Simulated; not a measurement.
What BLYP and CCSD(T) cost for C2H7ClSi

C2H7ClSi (SMILES C[SiH2]CCl) has 11 atoms, and is taken here as neutral and with spin multiplicity 1. A run at the CCSD(T)/def2-TZVPP level (244 basis functions) took 73 s, on 4 threads of an Arm Neoverse V2.

Neighbour distances: C–Cl 1.79 Å, Si–C 1.86 to 1.89 Å, Si–H 1.49 Å, C–H 1.09 Å. Single points, computed with an electronic-structure code. Each one ran with 4 threads of an Arm Neoverse V2.

Method     Basis                       Energy (hartree)  Correlation energy (hartree)  HOMO–LUMO gap (eV)  Dipole (D)  Wall time  Notes
BLYP-D4    def2-TZVPP (244 functions)  −830.13779        –                             5.94                –           1.6 s
revPBE-D4  def2-TZVPP (244 functions)  −830.03500        –                             5.99                –           1.6 s
B97M-V     def2-TZVPP (244 functions)  −829.99023        –                             6.62                –           7.0 s
r²SCAN-D4  def2-TZVPP (244 functions)  −830.07427        –                             6.57                1.56        3.8 s      also forces
HSE06-D4   def2-TZVPP (244 functions)  −829.79345        –                             7.51                –           2.4 s
PBE0-D4    def2-TZVPP (244 functions)  −829.81371        –                             8.29                –           2.3 s
ωB97X-V    def2-TZVPP (244 functions)  −830.04702        –                             12.77               –           6.0 s
PBE-QIDH   def2-TZVPP (244 functions)  −829.62917        –                             –                   –           3.9 s      12 frozen orbitals
MP2        def2-QZVPP (464 functions)  −829.05801        −0.72347                      –                   –           16 s       12 frozen orbitals
RPA@PBE    def2-TZVPP (244 functions)  −829.43181        −1.16995                      –                   –           3.7 s      12 frozen orbitals
CCSD(T)    def2-TZVPP (244 functions)  −829.06791        −0.75907                      –                   –           73 s       12 frozen orbitals

On like hardware and at like settings, PBE-QIDH/def2-TZVPP took about 2.4 times as long as BLYP-D4/def2-TZVPP, RPA@PBE/def2-TZVPP about 2.3 times and CCSD(T)/def2-TZVPP about 46 times. No ratio to BLYP-D4/def2-TZVPP is drawn for r²SCAN-D4/def2-TZVPP or MP2/def2-QZVPP, since the runs differ in settings.

The CCSD(T)/def2-TZVPP run was launched with:
    dft run in.yaml --threads 4 --pin off --events-out ev --progress --plain --max-ram 10444MiB

Each time is the wall time of a single run on a shared host, where other jobs can slow it. The times of the program are those of a development build of December 2026. Unless noted, its times include a search for a lower state from other starts. Results belong to these settings; their convergence is not shown here.
